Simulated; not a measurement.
# What PBE and r²SCAN cost for K6MnSe4

The system is a periodic cell of composition K6MnSe4. A run at the r²SCAN level (22 atoms, 4×4×5 k mesh) needed 34 s, on 6 threads of an Intel Xeon 6975P-C (Granite Rapids). Every run below took under five minutes.

Cell: 22 atoms, space group P6_3mc, edges of 10.250, 10.250 and 7.969 Å, angles of 90°, 90° and 120°, 32.96 Å³ per atom. Single point with forces, stress and populations, computed with an electronic-structure code. Settings: plane waves to 420 eV with PAW; a 3×3×2 k mesh; spin-polarised. PBE took 85 s on 4 threads of an Arm Neoverse V1. Result: gap 1.43 eV, pressure 0.4 GPa, largest force 0.072 eV/Å.

Another cell: 22 atoms, space group P6_3mc, edges of 10.263, 10.263 and 7.885 Å, angles of 90°, 90° and 120°, 32.69 Å³ per atom. Single point with forces and stress, computed with an electronic-structure code. Settings: plane waves to 500 eV with PAW (an earlier set); a 4×4×5 k mesh; no spin polarisation. r²SCAN took 34 s on 6 threads of an Intel Xeon 6975P-C (Granite Rapids). Result: no gap, pressure −1.2 GPa, largest force 0.904 eV/Å.

The forces show that the atoms are well away from equilibrium.

The r²SCAN run was launched with `dft run input.yaml --threads 6 --pin off --max-ram 14336MiB --backend cpu --events-out ev --progress --plain --runs-dir out`.

Times are wall-clock times, each measured once on a shared host, where other jobs can slow it. The times of the program are those of a development build of December 2026. With spin, its times can include a search for a lower state. Gaps are read on the k mesh, which can miss the band edges. Results belong to these settings; their convergence is not shown here.
